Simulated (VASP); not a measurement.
# Rb3Hg at 2 levels of theory: results, times and hardware

The system is a crystal of composition Rb3Hg. A relaxation of cell and atoms at the r²SCAN level (4 atoms, 4×4×4 k mesh) took 23 min in VASP, with 1 MPI rank on an Intel Xeon.

Starting cell: 4 atoms, space group Fm-3m, edges of 7.106 Å, angles of 60°, 63.44 Å³ per atom. Relaxations of cell and atoms, computed with VASP 6.6.1. Settings: a 4×4×4 k mesh; no spin polarisation. Hardware for each run: 1 MPI rank on an Intel Xeon.
- PBEsol (plane waves to 500 eV with PAW (Hg, Rb_sv)): 5.5 min; relaxed volume 56.04 Å³/atom, no gap
- r²SCAN (plane waves to 550 eV with PAW (Hg, Rb_sv)): 23 min; relaxed volume 58.25 Å³/atom, no gap

No cost ratio is given, since the runs differ in settings. The time of r²SCAN includes a first relaxation with PBE, which took 53 s.

Each step of the r²SCAN run was launched with `mpirun -np 1 vasp_std > vasp.out`.

Times are wall-clock times, each measured once on a host shared with other jobs, which makes it rough. Results belong to these settings; their convergence is not shown here.
